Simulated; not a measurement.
How long does HSE06 take for SnBrF?

The system is a crystal of composition SnBrF. A run at the HSE06 level (6 atoms, 2×4×4 k mesh) took 9.4 min, on 4 threads of an Arm Neoverse N1. Every run below took under ten minutes.

Cell: 6 atoms, space group Ama2, edges of 8.434, 4.515 and 4.515 Å, angles of 108.7°, 90° and 90°, 27.13 Å³ per atom. Single points with forces and stress, run with an electronic-structure code. Settings: plane waves to 420 eV with PAW; a 2×4×4 k mesh; no spin polarisation. Each run used 4 threads of an Arm Neoverse N1.

Method  Gap (eV)  Pressure (GPa)  Largest force (eV/Å)  Wall time  Notes
PBE     2.79      0.0             0.001                 3.4 s
HSE06   3.62      −1.1            0.360                 9.4 min    also bands on a path, DOS, populations and fields on a grid

No cost ratio is given, since the runs differ in settings. The gap is 0.83 eV wider with HSE06 than with PBE.

The HSE06 run was launched with:
    dft run input.yaml --threads 4 --pin off --max-ram 8192MiB --backend cpu --events-out ev --progress --plain --runs-dir out

Times are wall-clock times, each measured once on a shared host, where other jobs can slow it. The times of the program are those of a development build of December 2026. Gaps are read on the k mesh, which can miss the band edges. Results belong to these settings; their convergence is not shown here.
